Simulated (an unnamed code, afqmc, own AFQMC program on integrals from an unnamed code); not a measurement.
# TiCl2 at 13 levels of theory: results, times and hardware

TiCl2 has 3 atoms, and is taken here as neutral and with spin multiplicity 1. A run at the AFQMC/CISD/def2-TZVP level (119 basis functions) finished in afqmc, on one NVIDIA H100 GPU and 2 threads of an AMD EPYC 7R13 (Zen 3), building on an earlier run.

Neighbour distances: Ti–Cl 2.26 Å. Single points, computed with the unnamed code. Each one ran with 1 thread of an Arm Neoverse V1.

| Method | Basis | Energy (hartree) | Correlation energy (hartree) | Wall time | Notes |
| --- | --- | --- | --- | --- | --- |
| BLYP | def2-SVP (67 functions) | −1769.56749 | – | 42 s | unrestricted |
| PBE | def2-SVP (67 functions) | −1768.94514 | – | 56 s | unrestricted |
| r²SCAN | def2-SVP (67 functions) | −1769.46701 | – | 57 s | unrestricted |
| HF | def2-SVP (67 functions) | −1767.16656 | – | 11 s | unrestricted |
| B3LYP | def2-SVP (67 functions) | −1769.59558 | – | 15 s | unrestricted |
| PBE0 | def2-SVP (67 functions) | −1769.04827 | – | 14 s | unrestricted |
| ωB97M-V | def2-SVP (67 functions) | −1769.45609 | – | 1.8 min | unrestricted |
| B2PLYP | def2-SVP (67 functions) | −1769.00075 | – | 38 s | 19 frozen orbitals; unrestricted |
| MP2 | def2-QZVPP (233 functions) | −1768.09221 | −0.48905 | 43 s | 19 frozen orbitals |
| RPA@PBE | def2-SVP (67 functions) | −1767.66695 | −0.57128 | 43 s | 19 frozen orbitals; unrestricted |
| SC-NEVPT2(8,8) | def2-SVP (67 functions) | −1767.44414 | – | 46 s | frozen core |
| CCSD(T) | def2-SVP (67 functions) | −1767.48726 | −0.35721 | 14 s | 19 frozen orbitals; also forces |
| CCSD(T) | def2-TZVPP (148 functions) | −1768.07494 | −0.51288 | 1.8 min | 19 frozen orbitals |

No ratio to PBE/def2-SVP is drawn for the higher levels, because of different settings or searches for a lower state. ⟨S²⟩ of the unrestricted determinant reaches 1.00, against 0.00 for a pure spin state.

Another geometry was used too. Neighbour distances: Ti–Cl 2.18 Å. Single point, computed with afqmc (an in-house AFQMC program). Settings: def2-TZVP (119 functions); 18 correlated electrons; integrals made beforehand; AFQMC/CISD (phaseless, with the CISD trial state; statistical error 0.21 millihartree) on one NVIDIA H100 GPU and 2 threads of an AMD EPYC 7R13 (Zen 3). Result: energy −1768.04910 hartree.

Neighbour distances at the start: Ti–Cl 2.15 Å. Geometry optimisation, computed with the unnamed code. Settings: def2-SVP (67 functions). PBE0 took 6.0 s on one NVIDIA H100 GPU and 1 thread of an AMD EPYC 7R13 (Zen 3). Result: energy −1769.01006 hartree, dipole 3.47 D.

The AFQMC/CISD/def2-TZVP run was launched with `afqmc ham --method phaseless --trial cisd --walkers 3600 --populations 20 --least-time 60 --time-step 0.005 --steps-per-block 50 --equilibration-blocks 40 --max-blocks 4000 --target-error 0.00026 --factor-cut 1e-05 --seed 573 --release-times 0.24,0.6,1.2,1.8,2.6 --release-step 0.04 --release-every 4 --taylor-order 6`.

Times are wall-clock times, each measured once on a host shared with other jobs, which makes it rough. Other jobs may have used the GPU too. The unnamed code was a development build of December 2026, and later builds may differ in speed. Unless noted, its times include a search for a lower state from other starts. Results belong to these settings; their convergence is not shown here.
